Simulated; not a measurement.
C3H9BOSi: results and run times by method

C3H9BOSi (SMILES CC=CBO[SiH3]) has 15 atoms, and is taken here as neutral and with spin multiplicity 3, which need not be its ground state. A run at the PBE0/def2-SVPD level (199 basis functions) needed 6.0 s, on 4 threads of an Arm Neoverse V2. Every run below took under ten seconds.

Neighbour distances include: Si–O 1.67 Å, B–O 1.36 Å, C–C 1.35 to 1.49 Å, B–C 1.55 Å. Single point, computed with an electronic-structure code. Settings: def2-SVPD (199 functions); unrestricted. PBE0 took 6.0 s on 4 threads of an Arm Neoverse V2. Result: energy −508.59248 hartree.

Another geometry was used too. Neighbour distances include: Si–O 1.61 Å, B–O 1.33 Å, C–C 1.33 to 1.49 Å, B–C 1.56 Å. Single point, computed with an electronic-structure code. Settings: def2-SVP (133 functions); unrestricted; no search from other starts. r²SCAN-D4 took 2.7 s on 4 threads of an Arm Neoverse V2. Result: energy −508.80126 hartree.

The PBE0/def2-SVPD run was launched with:
    dft run input.yaml --threads 4 --pin off --max-ram 7830MiB --events-out events.jsonl --progress --plain --runs-dir runs

Each time is the wall time of a single run on a shared host, where other jobs can slow it. The program was a development build of December 2026, and later builds may differ in speed. Unless noted, its times include a search for a lower state from other starts. The results hold for the settings shown, and need not be converged.
